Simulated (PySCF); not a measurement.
C3H13BP2: results and run times by method

C3H13BP2 (SMILES [BH3-][PH+](C)CCP) has 19 atoms, and is taken here as neutral and with spin multiplicity 1. An NMR calculation at the PBE0/pcSseg-1 level (181 basis functions) needed 20 s in PySCF, on 1 thread of an Intel Xeon Platinum 8488C (Sapphire Rapids). Every run below took under a minute.

Neighbour distances include: C–P 1.83 to 1.86 Å, B–P 1.91 Å, C–C 1.52 Å, P–H 1.40 Å. NMR calculations, computed with PySCF 2.14.0 (with in-house routines). Settings: pcSseg-1 (181 functions); density fitting. Each run used 1 thread of an Intel Xeon Platinum 8488C (Sapphire Rapids).

Method  Mean C shielding (ppm)  Mean H shielding (ppm)  HOMO–LUMO gap (eV)  Wall time  Notes
PBE     161.6                   29.71                   5.97                16 s       continuum solvent, acetone
PW91    159.5                   29.77                   5.81                26 s
PBE0    167.2                   29.90                   7.86                20 s       also field gradients

No ratio to PBE is drawn for PBE0, since the runs differ in settings.

Each time is the wall time of a single run on a shared host, where other jobs can slow it. Results belong to these settings; their convergence is not shown here.
